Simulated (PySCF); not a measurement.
GeH3Br2: results and run times by method

GeH3Br2 (SMILES [Br][GeH3-][Br]) has 6 atoms, and is taken here with a charge of −1 and with spin multiplicity 1. An NMR calculation at the PBE0/pcSseg-1 level (138 basis functions) needed 16 s in PySCF, on 1 thread of an Intel Xeon Platinum 8259CL (Cascade Lake). Every run below took under a minute.

Neighbour distances: Ge–Br 2.63 Å, Ge–H 1.52 Å. NMR calculation, run with PySCF 2.14.0 (with in-house routines). Settings: pcSseg-1 (138 functions); density fitting. PBE0 took 16 s on 1 thread of an Intel Xeon Platinum 8259CL (Cascade Lake). Result: mean H shielding 25.14 ppm, HOMO–LUMO gap 7.21 eV.

The geometry is the same as above. Single point, run with PySCF 2.14.0 (with in-house routines). Settings: ma-def2-SVP (123 functions); density fitting; continuum solvent, dichloromethane. ωB97X-D3(BJ) took 5.2 s on 1 thread of an Intel Xeon Platinum 8259CL (Cascade Lake). Result: energy −7226.25526 hartree, HOMO–LUMO gap 10.48 eV.

Times are wall-clock times, each measured once on a shared host, where other jobs can slow it. The results hold for the settings shown, and need not be converged.
